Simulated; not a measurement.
# What r²SCAN and CCSD(T) cost for C5H4O2S

C5H4O2S (SMILES O=Cc1ccc(S)o1) has 12 atoms, and is taken here as neutral and with spin multiplicity 1. A run at the CCSD(T)/def2-SVP level (136 basis functions) took 83 s, on 2 threads of an Intel Xeon at 2.5 GHz (Skylake/Cascade Lake). Every run below took under five minutes.

Neighbour distances include: C–S 1.75 Å, C–O 1.22 to 1.38 Å, C–C 1.38 to 1.45 Å, S–H 1.35 Å. Single points, computed with an electronic-structure code. Hardware for each run: 2 threads of an Intel Xeon at 2.5 GHz (Skylake/Cascade Lake).
- MP2 (def2-TZVPP, 315 functions; 12 frozen orbitals): 44 s; energy −740.43923 hartree, correlation energy −1.41497 hartree
- CCSD(T) (def2-SVP, 136 functions; 12 frozen orbitals): 83 s; energy −739.71434 hartree, correlation energy −1.22298 hartree

No ratio is drawn from the two times, since the runs differ in settings.

Another geometry was used too. Neighbour distances include: C–S 1.74 Å, C–O 1.21 to 1.37 Å, C–C 1.38 to 1.44 Å, S–H 1.33 Å. Single point, computed with an electronic-structure code. Settings: def2-SVP (136 functions); no search from other starts. r²SCAN-D4 took 5.4 s on 2 threads of an Intel Xeon at 2.5 GHz (Skylake/Cascade Lake). Result: energy −740.95690 hartree, HOMO–LUMO gap 3.31 eV.

The CCSD(T)/def2-SVP run was launched with `dft run input.yaml --threads 2 --pin off --max-ram 5220MiB --events-out events.jsonl --progress --plain --runs-dir runs`.

Each time is the wall time of a single run on a host shared with other jobs, which makes it rough. The program was a development build of December 2026, and later builds may differ in speed. Unless noted, its times include a search for a lower state from other starts. The results hold for the settings shown, and need not be converged.
